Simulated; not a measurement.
What r²SCAN and CCSD(T) cost for C3H9NSi2

C3H9NSi2 (SMILES N#CC[SiH2]C[SiH3]) has 15 atoms, and is taken here as neutral and with spin multiplicity 1. A run at the CCSD(T)/def2-SVP level (137 basis functions) needed 45 s, on 2 threads of an AMD EPYC 7R43 (Zen 3). Every run below took under a minute.

Neighbour distances include: Si–C 1.88 to 1.92 Å, C–N 1.16 Å, C–C 1.45 Å, Si–H 1.49 Å. Single points, run with an electronic-structure code. Each one ran with 2 threads of an AMD EPYC 7R43 (Zen 3).

Method   Basis                       Energy (hartree)  Correlation energy (hartree)  Wall time  Notes
MP2      def2-TZVPP (334 functions)  −752.19347        −0.93869                      24 s       14 frozen orbitals
CCSD(T)  def2-SVP (137 functions)    −751.71603        −0.86253                      45 s       14 frozen orbitals

No ratio is drawn from the two times, since the runs differ in settings.

Another geometry was used too. Neighbour distances include: Si–C 1.90 to 1.92 Å, C–N 1.14 Å, C–C 1.43 Å, Si–H 1.46 to 1.47 Å. Single point, computed with an electronic-structure code. Settings: def2-SVP (137 functions); no search from other starts. r²SCAN-D4 took 5.4 s on 2 threads of an AMD EPYC 7R43 (Zen 3). Result: energy −752.99064 hartree, HOMO–LUMO gap 7.58 eV.

The CCSD(T)/def2-SVP run was launched with:
    dft run input.yaml --threads 2 --pin off --max-ram 5220MiB --events-out events.jsonl --progress --plain --runs-dir runs

Times are wall-clock times, each measured once on a shared host, where other jobs can slow it. The program was a development build of December 2026, and later builds may differ in speed. Unless noted, its times include a search for a lower state from other starts. The results hold for the settings shown, and need not be converged.
